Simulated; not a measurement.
# The cost of calculations on CBrSi2

CBrSi2 has 4 atoms, and is taken here with a charge of −1 and with spin multiplicity 1. A run at the CCSD(T)/def2-SVPD level (109 basis functions) finished in 9.9 s, on 1 thread of an Arm Neoverse V2. Every run below took under a minute.

Neighbour distances: Si–Si 2.68 Å, Si–C 1.73 Å. No bond of normal length joins CSi2 and Br, which come within 2.97 Å. Single points, computed with an electronic-structure code. Hardware for each run: 1 thread of an Arm Neoverse V2.

| Method | Basis | Energy (hartree) | Correlation energy (hartree) | HOMO–LUMO gap (eV) | Wall time | Notes |
| --- | --- | --- | --- | --- | --- | --- |
| PBE0 | def2-TZVPD (180 functions) | −3190.68722 | – | 3.72 | 14 s | also forces |
| MP2 | def2-TZVPPD (190 functions) | −3188.79484 | −0.64565 | – | 11 s | 20 frozen orbitals |
| CCSD(T) | def2-SVPD (109 functions) | −3188.19691 | −0.60047 | – | 9.9 s | 20 frozen orbitals |

No ratio to PBE0/def2-TZVPD is drawn for MP2/def2-TZVPPD or CCSD(T)/def2-SVPD, since the runs differ in settings.

The CCSD(T)/def2-SVPD run was launched with `dft run input.yaml --threads 1 --pin off --max-ram 2610MiB --events-out events.jsonl --progress --plain --runs-dir runs`.

Times are wall-clock times, each measured once on a shared host, where other jobs can slow it. The program was a development build of December 2026, and later builds may differ in speed. Unless noted, its times include a search for a lower state from other starts. The results hold for the settings shown, and need not be converged.
